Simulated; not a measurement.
# How long does CCSD(T) take for C2H9BrSi3?

C2H9BrSi3 (SMILES C=C[SiH2][SiH2][SiH2]Br) has 15 atoms, and is taken here as neutral and with spin multiplicity 1. A run at the CCSD(T)/def2-SVP level (159 basis functions) took 3.2 min, on 2 threads of an AMD EPYC (Zen 3).

Neighbour distances include: Si–Br 2.26 Å, Si–Si 2.35 to 2.36 Å, Si–C 1.88 Å, C–C 1.35 Å. Single points, run with an electronic-structure code. Each one ran with 2 threads of an AMD EPYC (Zen 3).
- MP2 (def2-TZVPP, 362 functions; 26 frozen orbitals): 89 s; energy −3521.24655 hartree, correlation energy −0.97181 hartree
- CCSD(T) (def2-SVP, 159 functions; 26 frozen orbitals): 3.2 min; energy −3520.46723 hartree, correlation energy −0.90167 hartree

No cost ratio is given, since the runs differ in settings.

Another geometry was used too. Neighbour distances include: Si–Br 2.24 Å, Si–Si 2.32 to 2.33 Å, Si–C 1.88 Å, C–C 1.32 Å. Single point, computed with an electronic-structure code. Settings: def2-SVP (159 functions); no search from other starts. r²SCAN-D4 took 11 s on 2 threads of an AMD EPYC (Zen 3). Result: energy −3523.49238 hartree, HOMO–LUMO gap 5.11 eV.

The CCSD(T)/def2-SVP run was launched with `dft run input.yaml --threads 2 --pin off --max-ram 5220MiB --events-out events.jsonl --progress --plain --runs-dir runs`.

Each time is the wall time of a single run on a host shared with other jobs, which makes it rough. The program was a development build of December 2026, and later builds may differ in speed. Unless noted, its times include a search for a lower state from other starts. The results hold for the settings shown, and need not be converged.
